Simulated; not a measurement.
# C5H5FMoN2O2: results and run times by method

C5H5FMoN2O2 has 16 atoms, and is taken here as neutral and with spin multiplicity 3, which need not be its ground state. A run at the RPA@PBE/def2-TZVP level (380 basis functions) needed 6.0 s, on one NVIDIA H100 GPU and 2 threads of an AMD EPYC 7R13 (Zen 3), building on an earlier run.

Neighbour distances include: Mo–F 1.92 Å, Mo–N 1.80 to 1.98 Å, Mo–C 2.33 to 2.44 Å, N–O 1.19 to 1.20 Å. Single points, computed with an electronic-structure code. Settings: def2-TZVP (380 functions); unrestricted; no search from other starts; core potential; started from an earlier run. Hardware for each run: one NVIDIA H100 GPU and 2 threads of an AMD EPYC 7R13 (Zen 3).

| Method | Energy (hartree) | Correlation energy (hartree) | Wall time | Notes |
| --- | --- | --- | --- | --- |
| LDA | −617.36876 | – | 3.8 s |  |
| PBE-D4 | −621.24662 | – | 5.0 s |  |
| r²SCAN-D4 | −621.55676 | – | 6.5 s |  |
| B3LYP-D4 | −621.81020 | – | 9.5 s |  |
| LC-ωPBE | −621.38318 | – | 11 s |  |
| PBE0-D4 | −621.16120 | – | 12 s |  |
| MP2 | −620.29378 | −2.30496 | 4.0 s | 10 frozen orbitals |
| RPA@PBE | −621.37292 | −3.60102 | 6.0 s | 10 frozen orbitals |

No ratio to PBE-D4 is drawn for the higher levels, because of a start from an earlier run. ⟨S²⟩ of the unrestricted determinant reaches 3.28, against 2.00 for a pure spin state.

The RPA@PBE run was launched with `dft run in.yaml --threads 2 --pin off --events-out ev --progress --plain --max-ram 22528MiB --backend cuda --devices 0, --max-vram 18GiB`.

Times are wall-clock times, each measured once on a shared host, where other jobs can slow it. Other jobs may have used the GPU too. The times of the program are those of a development build of December 2026. The results hold for the settings shown, and need not be converged.
